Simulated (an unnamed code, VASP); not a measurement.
# MgCd: results and run times by method

The system is a crystal of composition MgCd. A run at the r²SCAN level (2 atoms, 16×16×16 k mesh) took 1.8 min in VASP, with 1 MPI rank on an Intel Xeon 6975P-C (Granite Rapids).

Cell: 2 atoms, space group Pm-3m, edges of 3.473 Å, angles of 90°, 20.95 Å³ per atom. Single points, computed with VASP 6.6.1. Settings: no spin polarisation.

| Method | Basis | k mesh | Gap (eV) | Pressure (GPa) | Wall time | Hardware |
| --- | --- | --- | --- | --- | --- | --- |
| LDA | PAW (Cd, Mg), 520 eV | 16×16×16 | none | −3.2 | 75 s | 1 MPI rank, Intel Xeon Platinum 8488C (Sapphire Rapids) |
| PBEsol | PAW (Cd, Mg), 600 eV | 6×6×6 | none | −0.9 | 9.1 s | 1 MPI rank, Intel Xeon Platinum 8488C (Sapphire Rapids) |
| r²SCAN | PAW (Cd, Mg), 520 eV | 16×16×16 | none | −0.2 | 1.8 min | 1 MPI rank, Intel Xeon 6975P-C (Granite Rapids) |

No ratio to LDA is drawn for r²SCAN, since the runs differ in hardware. The time of r²SCAN includes a first step with PBE, which took 20 s.

Starting cell: 2 atoms, space group Pm-3m, edges of 3.588 Å, angles of 90°, 23.10 Å³ per atom. Relaxation of cell and atoms, computed with the unnamed code. Settings: plane waves to 500 eV with PAW; a 12×12×12 k mesh; no spin polarisation; r²SCAN. Result: relaxed volume 20.92 Å³/atom, no gap.

Each step of the r²SCAN (VASP) run was launched with `mpirun -np 1 vasp_std > vasp.out`.

Each time is the wall time of a single run on a shared host, where other jobs can slow it. Results belong to these settings; their convergence is not shown here.
